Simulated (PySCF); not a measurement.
# The cost of calculations on C3H10AlN

C3H10AlN (SMILES C=[C](C)[AlH2-][NH3+]) has 15 atoms, and is taken here as neutral and with spin multiplicity 1. An NMR calculation at the PBE0/pcSseg-1 level (142 basis functions) needed 19 s in PySCF, on 1 thread of an Arm Neoverse V1. Every run below took under a minute.

Neighbour distances include: Al–N 2.07 Å, Al–C 2.00 Å, C–C 1.34 to 1.51 Å, Al–H 1.56 to 1.57 Å. NMR calculations with field gradients, run with PySCF 2.14.0 (with in-house routines). Settings: density fitting. Each one ran with 1 thread of an Arm Neoverse V1.

| Method | Basis | Mean C shielding (ppm) | Mean H shielding (ppm) | HOMO–LUMO gap (eV) | Wall time | Notes |
| --- | --- | --- | --- | --- | --- | --- |
| PBE0 | pcSseg-1 (142 functions) | 74.8 | 28.39 | 6.76 | 19 s | also fields on a grid |
| WP04 | cc-pVDZ (124 functions) | 86.4 | 29.02 | 6.18 | 12 s |  |

No ratio is drawn from the two times, since the runs differ in settings.

Each time is the wall time of a single run on a shared host, where other jobs can slow it. The results hold for the settings shown, and need not be converged.
